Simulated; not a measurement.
# The cost of calculations on CH5AlO3Si

CH5AlO3Si (SMILES [OH][Al]1[O]C[SiH]1O) has 11 atoms, and is taken here as neutral and with spin multiplicity 1. A run at the CCSD(T)/def2-TZVPP level (278 basis functions) finished in 69 s, on 4 threads of an AMD EPYC 9R45 (Zen 5).

Neighbour distances include: Al–Si 2.40 Å, Si–O 1.65 Å, Al–O 1.69 to 1.73 Å, Si–C 1.93 Å. Single points, computed with an electronic-structure code. Settings: def2-TZVPP (278 functions). Each run used 4 threads of an AMD EPYC 9R45 (Zen 5).

| Method | Energy (hartree) | Correlation energy (hartree) | HOMO–LUMO gap (eV) | Dipole (D) | Wall time | Notes |
| --- | --- | --- | --- | --- | --- | --- |
| LDA | −794.78707 | – | 4.05 | – | 0.60 s |  |
| BLYP-D4 | −798.93732 | – | 4.14 | – | 0.90 s |  |
| B97M-V | −798.76631 | – | 4.42 | – | 3.4 s |  |
| r²SCAN-D4 | −798.78720 | – | 4.52 | 1.09 | 1.9 s | also forces |
| HSE06-D4 | −798.42759 | – | 5.23 | – | 1.5 s |  |
| PBE0-D4 | −798.45279 | – | 6.00 | – | 1.4 s |  |
| ωB97X-V | −798.79448 | – | 10.21 | – | 3.0 s |  |
| B2PLYP | −798.55698 | – | – | – | 2.4 s | 14 frozen orbitals |
| MP2 | −797.54973 | −1.07234 | – | – | 4.1 s | 14 frozen orbitals; also forces |
| RPA@PBE | −798.09612 | −1.69733 | – | – | 3.0 s | 14 frozen orbitals |
| CCSD(T) | −797.62030 | −1.14292 | – | – | 69 s | 14 frozen orbitals |

With matching settings and hardware, B2PLYP took about 0.71 times as long as B97M-V, RPA@PBE about 0.88 times and CCSD(T) about 20 times. A ratio under one can come from fewer iterations or a quieter host. No ratio to B97M-V is drawn for MP2, since the runs differ in settings. MP2 gives 94 % of the correlation energy of CCSD(T).

The CCSD(T) run was launched with `dft run in.yaml --threads 4 --pin off --events-out ev --progress --plain --max-ram 10444MiB`.

Times are wall-clock times, each measured once on a shared host, where other jobs can slow it. The times of the program are those of a development build of December 2026. Unless noted, its times include a search for a lower state from other starts. Results belong to these settings; their convergence is not shown here.
